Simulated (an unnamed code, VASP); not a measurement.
# How long does r²SCAN take for Zn2AsP3?

The system is a crystal of composition Zn2AsP3. A relaxation of cell and atoms at the r²SCAN+rVV10 level (6 atoms, 8×8×8 k mesh) finished in 3.0 min in the unnamed code, on 2 threads of an AMD EPYC 7R13 (Zen 3).

Starting cell: 6 atoms, space group Imm2, edges of 6.585 Å, angles of 145.8°, 60.2° and 132°, 19.68 Å³ per atom. Relaxation of cell and atoms, run with the unnamed code. Further output: fields on a grid. Settings: plane waves to 500 eV with PAW; an 8×8×8 k mesh; no spin polarisation. r²SCAN+rVV10 took 3.0 min on 2 threads of an AMD EPYC 7R13 (Zen 3). Result: relaxed volume 19.76 Å³/atom, no gap.

The cell is the same as at the start above. Single point with forces and stress, computed with VASP 6.6.1. Settings: plane waves to 520 eV with PAW (As, P, Zn); a 6×6×6 k mesh; no spin polarisation; PBEsol. Result: no gap, pressure 0.2 GPa, largest force 0.009 eV/Å.

The r²SCAN+rVV10 run was launched with `dft run input.yaml --threads 2 --pin off --max-ram 29491MiB --backend cpu --events-out ev --progress --plain --runs-dir out`.

Each time is the wall time of a single run on a shared host, where other jobs can slow it. The unnamed code was a development build of December 2026, and later builds may differ in speed. The results hold for the settings shown, and need not be converged.
